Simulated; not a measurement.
# What PBE and r²SCAN cost for LiZr2As3O12

The system is a periodic cell of composition LiZr2As3O12. A run at the r²SCAN level (36 atoms, 3×3×3 k mesh) needed 2.7 min, on 1 thread of an Arm Neoverse V2. Every run below took under five minutes.

Cell: 36 atoms, space group R-3c, edges of 9.261 Å, angles of 60.5°, 15.79 Å³ per atom. Single points with forces, stress, populations and field gradients, computed with an electronic-structure code. Settings: a 3×3×3 k mesh; no spin polarisation. Hardware for each run: 1 thread of an Arm Neoverse V2.

| Method | Basis | Gap (eV) | Pressure (GPa) | Largest force (eV/Å) | Wall time |
| --- | --- | --- | --- | --- | --- |
| PBE | PAW, 420 eV | 3.68 | −2.6 | 0.283 | 81 s |
| r²SCAN | PAW, 500 eV | 4.25 | −6.9 | 0.888 | 2.7 min |

No cost ratio is given, since the runs differ in settings.

The r²SCAN run was launched with `dft run input.yaml --threads 1 --pin off --max-ram 2560MiB --backend cpu --events-out ev --progress --plain --runs-dir out`.

Times are wall-clock times, each measured once on a host shared with other jobs, which makes it rough. The times of the program are those of a development build of December 2026. Gaps are read on the k mesh, which can miss the band edges. The results hold for the settings shown, and need not be converged.
